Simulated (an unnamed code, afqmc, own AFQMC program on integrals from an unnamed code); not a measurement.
# What PBE and CCSD(T) cost for TiSiH3OBrF2

TiSiH3OBrF2 has 9 atoms, and is taken here as neutral and with spin multiplicity 1. A run at the CCSD(T)/def2-QZVPP level (513 basis functions) needed 2.0 min in the unnamed code, on one NVIDIA H100 GPU and 1 thread of an AMD EPYC 7R13 (Zen 3). Every run below took under five minutes.

Neighbour distances include: Ti–Br 2.35 Å, Ti–F 1.73 Å, Ti–O 1.74 Å, Si–O 1.68 Å. Single points, run with the unnamed code. Each run used one NVIDIA H100 GPU and 1 thread of an AMD EPYC 7R13 (Zen 3).

| Method | Basis | Energy (hartree) | Correlation energy (hartree) | Wall time | Notes |
| --- | --- | --- | --- | --- | --- |
| PBE | def2-TZVP (241 functions) | −3989.26845 | – | 4.0 s | unrestricted |
| r²SCAN | def2-TZVP (241 functions) | −3990.10991 | – | 6.0 s | unrestricted |
| HF | def2-SVP (138 functions) | −3984.78972 | – | 2.7 s | unrestricted |
| B3LYP | def2-TZVP (241 functions) | −3990.35218 | – | 5.0 s | unrestricted |
| PBE0 | def2-TZVP (241 functions) | −3989.38115 | – | 6.0 s | unrestricted |
| ωB97M-V | def2-TZVP (241 functions) | −3989.97616 | – | 11 s | unrestricted |
| B2PLYP | def2-TZVP (241 functions) | −3989.34188 | – | 6.5 s | 31 frozen orbitals; unrestricted |
| CCSD(T) | def2-TZVPP (289 functions) | −3986.94280 | −1.25233 | 8.5 s | 31 frozen orbitals |
| CCSD(T) | def2-QZVPP (513 functions) | −3987.12597 | −1.34876 | 2.0 min | 31 frozen orbitals |

No ratio to PBE/def2-TZVP is drawn for the higher levels, because of different settings or searches for a lower state.

The geometry is the same as above. Single point, run with afqmc (an in-house AFQMC program). Settings: def2-SVP (138 functions); 38 correlated electrons; integrals made beforehand. AFQMC/HF (phaseless, with the HF trial state; statistical error 2.91 millihartree) result: energy −3985.79987 hartree.

The CCSD(T)/def2-QZVPP run was launched with `dft run in.yaml --threads 1 --pin off --events-out ev --progress --plain --max-ram 24576MiB --backend cuda --devices 0, --max-vram 18GiB`.

Times are wall-clock times, each measured once on a host shared with other jobs, which makes it rough. Other jobs may have used the GPU too. The unnamed code was a development build of December 2026, and later builds may differ in speed. Unless noted, its times include a search for a lower state from other starts. Results belong to these settings; their convergence is not shown here.
